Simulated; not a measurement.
# The cost of calculations on B4COCl6

The system is a crystal of composition B4COCl6. A run at the HSE06 level (12 atoms, 4×4×4 k mesh) needed 63 s, on one NVIDIA H100 GPU and 2 threads of an AMD EPYC 7R13 (Zen 3). Every run below took under five minutes.

Cell: 12 atoms, space group R3m, edges of 6.715 Å, angles of 107.3°, 20.87 Å³ per atom. Single points with forces, stress and bands on a path, computed with an electronic-structure code. Settings: a 4×4×4 k mesh; no spin polarisation. Each one ran with one NVIDIA H100 GPU and 2 threads of an AMD EPYC 7R13 (Zen 3).

| Method | Basis | Gap (eV) | Pressure (GPa) | Largest force (eV/Å) | Wall time | Notes |
| --- | --- | --- | --- | --- | --- | --- |
| PBE | PAW, 420 eV | 3.99 | 2.0 | 1.054 | 6.8 s |  |
| r²SCAN | PAW, 500 eV | 4.47 | 0.6 | 0.069 | 7.8 s | also fields on a grid |
| HSE06 | PAW, 420 eV | 5.31 | 0.6 | 0.970 | 63 s | also fields on a grid |
| PBE0 | PAW, 420 eV | 6.08 | 0.6 | 1.011 | 63 s |  |

No ratio to PBE is drawn for r²SCAN, HSE06 or PBE0, since the runs differ in settings. The gap is 1.32 eV wider with HSE06 than with PBE.

Starting cell: 12 atoms, space group R3m, edges of 6.857 Å, angles of 107.2°, 22.25 Å³ per atom. Relaxation of cell and atoms, computed with an electronic-structure code. Settings: plane waves to 500 eV with PAW; a 4×4×4 k mesh; no spin polarisation. r²SCAN+rVV10 took 34 s on one NVIDIA H100 GPU and 2 threads of an AMD EPYC 7R13 (Zen 3). Result: relaxed volume 20.87 Å³/atom, gap 4.46 eV.

Times are wall-clock times, each measured once on a host shared with other jobs, which makes it rough. Other jobs may have used the GPU too. The program was a development build of December 2026, and later builds may differ in speed. Gaps are read on the k mesh, which can miss the band edges. Results belong to these settings; their convergence is not shown here.
